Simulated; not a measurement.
Si3H2F: results and run times by method

Si3H2F (SMILES F[Si]#[Si][SiH2]) has 6 atoms, and is taken here as neutral and with spin multiplicity 2. A run at the r²SCAN-D4/def2-SVP level (78 basis functions) finished in 8.4 s, on 1 thread of an Arm Neoverse V2. Every run below took under ten seconds.

Neighbour distances: Si–Si 2.22 to 2.28 Å, Si–F 1.68 Å, Si–H 1.48 Å. Single points, computed with an electronic-structure code. Settings: unrestricted. Each one ran with 1 thread of an Arm Neoverse V2.

Method     Basis                    Energy (hartree)  Wall time  Notes
r²SCAN-D4  def2-SVP (78 functions)  −968.97546        8.4 s      no search from other starts
HF         STO-3G (34 functions)    −955.85507        1.6 s

No cost ratio is given, since the runs differ in settings. ⟨S²⟩ of the unrestricted determinant reaches 1.55, against 0.75 for a pure spin state.

The r²SCAN-D4/def2-SVP run was launched with:
    dft run input.yaml --threads 1 --pin off --max-ram 2610MiB --events-out events.jsonl --progress --plain --runs-dir runs

Each time is the wall time of a single run on a shared host, where other jobs can slow it. The program was a development build of December 2026, and later builds may differ in speed. Unless noted, its times include a search for a lower state from other starts. The results hold for the settings shown, and need not be converged.
